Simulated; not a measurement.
# CH6BNS: results and run times by method

CH6BNS (SMILES [BH2-]1[NH2+]CS1) has 10 atoms, and is taken here as neutral and with spin multiplicity 1. A run at the r²SCAN-D4/def2-SVP level (90 basis functions) needed 2.9 s, on 2 threads of an Intel Xeon at 2.5 GHz (Skylake/Cascade Lake). Every run below took under ten seconds.

Neighbour distances include: C–S 1.82 Å, B–S 1.94 Å, C–N 1.47 Å, B–N 1.64 Å. Single points, run with an electronic-structure code. Each run used 2 threads of an Intel Xeon at 2.5 GHz (Skylake/Cascade Lake).
- r²SCAN-D4 (def2-SVP, 90 functions; no search from other starts): 2.9 s; energy −519.19184 hartree
- HF (STO-3G, 30 functions): 0.88 s; energy −512.20736 hartree

No ratio is drawn from the two times, since the runs differ in settings.

The r²SCAN-D4/def2-SVP run was launched with `dft run input.yaml --threads 2 --pin off --max-ram 4350MiB --events-out events.jsonl --progress --plain --runs-dir runs`.

Times are wall-clock times, each measured once on a shared host, where other jobs can slow it. The times of the program are those of a development build of December 2026. Unless noted, its times include a search for a lower state from other starts. The results hold for the settings shown, and need not be converged.
